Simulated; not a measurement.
ZnGaNH4: results and run times by method

ZnGaNH4 has 7 atoms, and is taken here as neutral and with spin multiplicity 1. A run at the r²SCAN-D4/def2-SVP level (97 basis functions) needed 2.0 s, on 2 threads of an Intel Xeon Platinum 8259CL (Cascade Lake).

Neighbour distances: Zn–Ga 2.70 Å, N–H 1.02 Å. No bond of normal length joins ZnGa, NH3 and H, which come within 1.95 Å. Single points, run with an electronic-structure code. Hardware for each run: 2 threads of an Intel Xeon Platinum 8259CL (Cascade Lake).

Method     Basis                    Energy (hartree)  HOMO–LUMO gap (eV)  Wall time  Notes
r²SCAN-D4  def2-SVP (97 functions)  −3760.75900       2.61                2.0 s      no search from other starts
HF         STO-3G (45 functions)    −3714.01270       –                   2.9 s

No ratio is drawn from the two times, since the runs differ in settings.

The r²SCAN-D4/def2-SVP run was launched with:
    dft run input.yaml --threads 2 --pin off --max-ram 4350MiB --events-out events.jsonl --progress --plain --runs-dir runs

Times are wall-clock times, each measured once on a shared host, where other jobs can slow it. The times of the program are those of a development build of December 2026. Unless noted, its times include a search for a lower state from other starts. Results belong to these settings; their convergence is not shown here.
